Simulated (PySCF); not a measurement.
# How long does CCSD(T) take for N2H5?

N2H5 has 7 atoms, and is taken here with a charge of +1 and with spin multiplicity 1. A run at the CCSD(T)/ma-def2-TZVP level (100 basis functions) took 13 s in PySCF, on 1 thread of an AMD EPYC 9R45 (Zen 5).

Neighbour distances: N–N 1.44 Å, N–H 1.02 Å. No bond of normal length joins N2H4 and H, which come within 2.12 Å. Single points, run with PySCF 2.14.0 (with in-house routines). Settings: ma-def2-TZVP (100 functions). Hardware for each run: 1 thread of an AMD EPYC 9R45 (Zen 5).

| Method | Energy (hartree) | Correlation energy (hartree) | HOMO–LUMO gap (eV) | Wall time | Notes |
| --- | --- | --- | --- | --- | --- |
| HF | −111.37541 | – | 9.17 | 0.24 s | density fitting |
| ωB97X-D3(BJ) | −112.12996 | – | 7.68 | 0.81 s | density fitting |
| MP2 | −111.83512 | −0.45971 | – | 1.0 s | 2 frozen orbitals |
| CCSD(T) | −111.88783 | −0.51243 | – | 13 s | 2 frozen orbitals |

No ratio to HF is drawn for ωB97X-D3(BJ), MP2 or CCSD(T), because of different settings or a very short run. MP2 gives 90 % of the correlation energy of CCSD(T).

Times are wall-clock times, each measured once on a shared host, where other jobs can slow it. The results hold for the settings shown, and need not be converged.
